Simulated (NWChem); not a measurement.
# What B97-D and r²SCAN cost for CH6FNSi

CH6FNSi has 10 atoms, and is taken here as neutral and with spin multiplicity 1. A run at the r²SCAN/3-21G level (52 basis functions) took 5.1 s in NWChem, on 1 thread of an Intel Xeon 6975P-C (Granite Rapids).

Neighbour distances include: C–F 1.33 Å, C–N 1.24 Å, Si–H 1.48 Å, N–H 1.02 Å. No bond of normal length joins SiH4 and CH2FN, which come within 3.77 Å. Single point, run with NWChem 7.3.0. Settings: 3-21G (52 functions). r²SCAN took 5.1 s on 1 thread of an Intel Xeon 6975P-C (Granite Rapids). Result: energy −482.97781 hartree, dipole 2.81 D.

Another geometry was used too. Neighbour distances include: C–F 1.33 Å, C–N 1.24 Å, Si–H 1.48 Å, N–H 1.02 Å. No bond of normal length joins CH2FN and SiH4, which come within 3.62 Å. Single point, run with NWChem 7.3.0. Settings: 6-311+G** (132 functions). B97-D took 22 s on 1 thread of an Intel Xeon 6975P-C (Granite Rapids). Result: energy −485.72030 hartree, dipole 2.98 D.

The r²SCAN/3-21G run was launched with `nwchem ch6fnsi.nw > ch6fnsi.out`.

Each time is the wall time of a single run on a shared host, where other jobs can slow it. Results belong to these settings; their convergence is not shown here.
